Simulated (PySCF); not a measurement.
# What ωB97X-D and PBE0 cost for C6H9GaN2

C6H9GaN2 (SMILES [H]N=Cc1ccc[n+]([GaH3-])c1) has 18 atoms, and is taken here as neutral and with spin multiplicity 1. An NMR calculation at the PBE0/pcSseg-1 level (222 basis functions) needed 83 s in PySCF, on 1 thread of an Arm Neoverse N1.

Neighbour distances include: Ga–N 2.14 Å, C–N 1.27 to 1.33 Å, C–C 1.39 to 1.48 Å, Ga–H 1.58 Å. NMR calculations, run with PySCF 2.14.0 (with in-house routines). Settings: pcSseg-1 (222 functions); density fitting. Hardware for each run: 1 thread of an Arm Neoverse N1.

| Method | Mean C shielding (ppm) | Mean H shielding (ppm) | HOMO–LUMO gap (eV) | Wall time | Notes |
| --- | --- | --- | --- | --- | --- |
| PBE0 | 35.2 | 23.75 | 5.78 | 83 s | continuum solvent, water |
| ωB97X-D | 36.0 | 23.87 | 8.33 | 1.8 min |  |

No ratio is drawn from the two times, since the runs differ in settings.

Each time is the wall time of a single run on a shared host, where other jobs can slow it. The results hold for the settings shown, and need not be converged.
